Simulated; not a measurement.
What PBE and r²SCAN cost for Pd3Hg

The system is a crystal of composition Pd3Hg. A relaxation of cell and atoms at the r²SCAN level (4 atoms, 16×16×16 k mesh) needed 2.9 min, on 4 threads of an Arm Neoverse V1.

Starting cell: 4 atoms, space group I4/mmm, edges of 4.947 Å, angles of 131.6°, 131.6° and 70.8°, 16.57 Å³ per atom. Relaxations of cell and atoms, run with an electronic-structure code. Settings: a 16×16×16 k mesh; no spin polarisation.

Method      Basis        Relaxed volume (Å³/atom)  Gap (eV)  Wall time  Hardware
PBE-D3(BJ)  PAW, 420 eV  15.88                     none      4.6 min    1 thread, Arm Neoverse V2
r²SCAN      PAW, 500 eV  16.11                     none      2.9 min    4 threads, Arm Neoverse V1

No ratio is drawn from the two times, since the runs differ in hardware and settings.

The r²SCAN run was launched with:
    dft run input.yaml --threads 4 --pin off --max-ram 8192MiB --backend cpu --events-out ev --progress --plain --runs-dir out

Each time is the wall time of a single run on a shared host, where other jobs can slow it. The times of the program are those of a development build of December 2026. Results belong to these settings; their convergence is not shown here.
